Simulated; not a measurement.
# NaSi47C48: results and run times by method

The system is a supercell of composition NaSi47C48 with a charge of +2 per cell. A run at the HSE06 level (96 atoms, 1×1×1 shifted k mesh) took 4.1 min, on 8 threads of an Intel Xeon 6975P-C (Granite Rapids), building on an earlier run.

Cell: 96 atoms, edges of 10.718, 10.718 and 10.129 Å, angles of 90°, 90° and 120°, 10.50 Å³ per atom. Single points with forces, run with an electronic-structure code. Settings: spin-polarised; total moment held. Hardware for each run: 8 threads of an Intel Xeon 6975P-C (Granite Rapids).
- PBE (plane waves to 420 eV with PAW (an earlier set); 2×2×2 shifted mesh; started from an earlier run; also populations, field gradients and analysis of states): 6.2 min; gap 0.08 eV, largest force 0.296 eV/Å, net moment 1.00 μB
- r²SCAN (plane waves to 500 eV with PAW (an earlier set); 1×1×1 shifted mesh): 30 s; gap 0.23 eV, largest force 0.324 eV/Å, net moment 1.00 μB
- HSE06 (plane waves to 420 eV with PAW (an earlier set); 1×1×1 shifted mesh; started from an earlier run; also populations, field gradients and analysis of states): 4.1 min; largest force 0.420 eV/Å

No ratio to PBE is drawn for r²SCAN or HSE06, since the runs differ in settings. At one k point in this cell, the results of HSE06 may be off.

The HSE06 run was launched with `dft run input.yaml --threads 8 --pin off --max-ram 19783MiB --backend cpu --events-out ev --progress --plain --runs-dir out`.

Each time is the wall time of a single run on a host shared with other jobs, which makes it rough. The program was a development build of December 2026, and later builds may differ in speed. With spin, its times can include a search for a lower state. Gaps lie between the cell's highest filled and lowest empty level on the k mesh. Results belong to these settings; their convergence is not shown here.
